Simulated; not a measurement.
# Timings for C15H15Br3MoN3: PBE, RPA@PBE and more

C15H15Br3MoN3 has 37 atoms, and is taken here as neutral and with spin multiplicity 4, which need not be its ground state. A run at the RPA@PBE/def2-SVP level (454 basis functions) took 26 s, on one NVIDIA H100 GPU and 2 threads of an AMD EPYC 7R13 (Zen 3), building on an earlier run. Every run below took under a minute.

Neighbour distances include: Mo–Br 2.54 to 2.58 Å, Mo–N 2.20 to 2.22 Å, C–N 1.35 Å, C–C 1.39 to 1.40 Å. Single points, run with an electronic-structure code. Settings: unrestricted; no search from other starts; core potential; started from an earlier run. Each run used one NVIDIA H100 GPU and 2 threads of an AMD EPYC 7R13 (Zen 3).

| Method | Basis | Energy (hartree) | Correlation energy (hartree) | Dipole (D) | Wall time | Notes |
| --- | --- | --- | --- | --- | --- | --- |
| LDA | def2-TZVP (832 functions) | −8518.64271 | – | – | 16 s | density fitting |
| PBE-D4 | def2-TZVP (832 functions) | −8534.05132 | – | – | 15 s | density fitting |
| r²SCAN-D4 | def2-TZVP (832 functions) | −8535.66813 | – | 8.13 | 23 s | density fitting; also forces |
| B3LYP-D4 | def2-TZVP (832 functions) | −8536.27140 | – | 8.40 | 25 s | density fitting; also forces |
| PBE0-D4 | def2-TZVP (832 functions) | −8534.33045 | – | – | 24 s | density fitting |
| r²SCAN0-D4 | def2-TZVP (832 functions) | −8535.52398 | – | – | 27 s | density fitting |
| MP2 | def2-SVP (454 functions) | −8527.01808 | −3.34628 | – | 25 s | 45 frozen orbitals |
| RPA@PBE | def2-SVP (454 functions) | −8528.67451 | −5.26890 | – | 26 s | 45 frozen orbitals |

No ratio to PBE-D4/def2-TZVP is drawn for the higher levels, because of different settings or a start from an earlier run. ⟨S²⟩ of the unrestricted determinant reaches 5.15, against 3.75 for a pure spin state.

The RPA@PBE/def2-SVP run was launched with `dft run in.yaml --threads 2 --pin off --events-out ev --progress --plain --max-ram 32768MiB --backend cuda --devices 0, --max-vram 18GiB`.

Each time is the wall time of a single run on a shared host, where other jobs can slow it. Other jobs may have used the GPU too. The times of the program are those of a development build of December 2026. The results hold for the settings shown, and need not be converged.
